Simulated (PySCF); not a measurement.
# What PBE0 and B3LYP cost for C4H2F3N3

C4H2F3N3 (SMILES FC(F)(F)c1ccnnn1) has 12 atoms, and is taken here as neutral and with spin multiplicity 1. An NMR calculation at the B3LYP/pcSseg-1 level (180 basis functions) finished in 21 s in PySCF, on 1 thread of an Arm Neoverse V1. Every run below took under a minute.

Neighbour distances include: C–F 1.33 to 1.34 Å, N–N 1.31 Å, C–N 1.33 Å, C–C 1.38 to 1.52 Å. NMR calculations, computed with PySCF 2.14.0 (with in-house routines). Settings: pcSseg-1 (180 functions); density fitting. Hardware for each run: 1 thread of an Arm Neoverse V1.
- B3LYP: 21 s; mean C shielding 40.9 ppm, mean H shielding 23.15 ppm, HOMO–LUMO gap 4.88 eV
- PBE0 (continuum solvent, benzene): 22 s; mean C shielding 45.5 ppm, mean H shielding 22.63 ppm, HOMO–LUMO gap 5.51 eV

No ratio is drawn from the two times, since the runs differ in settings.

Times are wall-clock times, each measured once on a shared host, where other jobs can slow it. The results hold for the settings shown, and need not be converged.
